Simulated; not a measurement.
# Timings for EuAlSi: PBE, r²SCAN50 and more

The system is a crystal of composition EuAlSi. A run at the r²SCAN50 level (3 atoms, 6×6×4 k mesh) took 2.2 min, on 4 threads of an Arm Neoverse V1, building on an earlier run.

Starting cell: 3 atoms, space group P-6m2, edges of 4.215, 4.215 and 4.487 Å, angles of 90°, 90° and 120°, 23.01 Å³ per atom. Relaxations of cell and atoms, run with an electronic-structure code. Further output: populations. Settings: spin-polarised.
- PBE (plane waves to 420 eV with PAW; 12×12×10 mesh): 2.7 min on 1 thread of an Arm Neoverse V2; relaxed volume 22.52 Å³/atom, no gap, net moment 7.01 μB
- PBEsol (plane waves to 420 eV with PAW; 18×18×14 mesh): 24 min on 1 thread of an Intel Xeon Platinum 8259CL (Cascade Lake); relaxed volume 21.51 Å³/atom, no gap, net moment 6.96 μB
- r²SCAN (plane waves to 500 eV with PAW; 12×12×10 mesh): 3.7 min on 4 threads of an Arm Neoverse N1; relaxed volume 22.82 Å³/atom, no gap, net moment 7.16 μB

No ratio to PBE is drawn for r²SCAN, since the runs differ in hardware and settings.

Another cell: 3 atoms, space group P-6m2, edges of 4.219, 4.219 and 4.480 Å, angles of 90°, 90° and 120°, 23.01 Å³ per atom. Single points with forces, stress and populations, computed with an electronic-structure code. Settings: a 6×6×4 k mesh; spin-polarised. Hardware for each run: 4 threads of an Arm Neoverse V1.
- PBE (plane waves to 420 eV with PAW; also fields on a grid): 3.8 s; no gap, pressure −0.7 GPa, net moment 6.95 μB
- r²SCAN50 (plane waves to 500 eV with PAW; started from an earlier run; also DOS): 2.2 min; no gap, pressure 2.0 GPa, net moment 7.18 μB

No cost ratio is given, since the runs differ in settings.

The r²SCAN50 run was launched with `dft run input.yaml --threads 4 --pin off --max-ram 6144MiB --backend cpu --events-out ev --progress --plain --runs-dir out`.

Each time is the wall time of a single run on a shared host, where other jobs can slow it. The program was a development build of December 2026, and later builds may differ in speed. With spin, its times can include a search for a lower state. Some runs may not have reached the lowest state. Results belong to these settings; their convergence is not shown here.
